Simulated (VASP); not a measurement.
# The cost of calculations on AcB2

The system is a crystal of composition AcB2. A run at the HSE06 level (3 atoms, 8×8×6 k mesh) took 99 min in VASP, with 1 MPI rank on an Intel Xeon.

Cell: 3 atoms, space group P6/mmm, edges of 3.593, 3.593 and 4.581 Å, angles of 90°, 90° and 120°, 17.07 Å³ per atom. Single points with forces and stress, computed with VASP 6.6.1. Settings: no spin polarisation. Each one ran with 1 MPI rank on an Intel Xeon.

| Method | Basis | k mesh | Gap (eV) | Pressure (GPa) | Wall time |
| --- | --- | --- | --- | --- | --- |
| PBE | PAW (Ac, B), 500 eV | 12×12×8 | none | −10.3 | 55 s |
| r²SCAN | PAW (Ac, B), 800 eV | 12×12×8 | none | −9.6 | 5.6 min |
| HSE06 | PAW (Ac, B), 420 eV | 8×8×6 | none | −10.2 | 99 min |

No ratio to PBE is drawn for r²SCAN or HSE06, since the runs differ in settings. The times of r²SCAN and HSE06 include a first step with PBE, which took 67 s and 12 s.

Each step of the HSE06 run was launched with `mpirun -np 1 vasp_std > vasp.out`.

Each time is the wall time of a single run on a host shared with other jobs, which makes it rough. The results hold for the settings shown, and need not be converged.
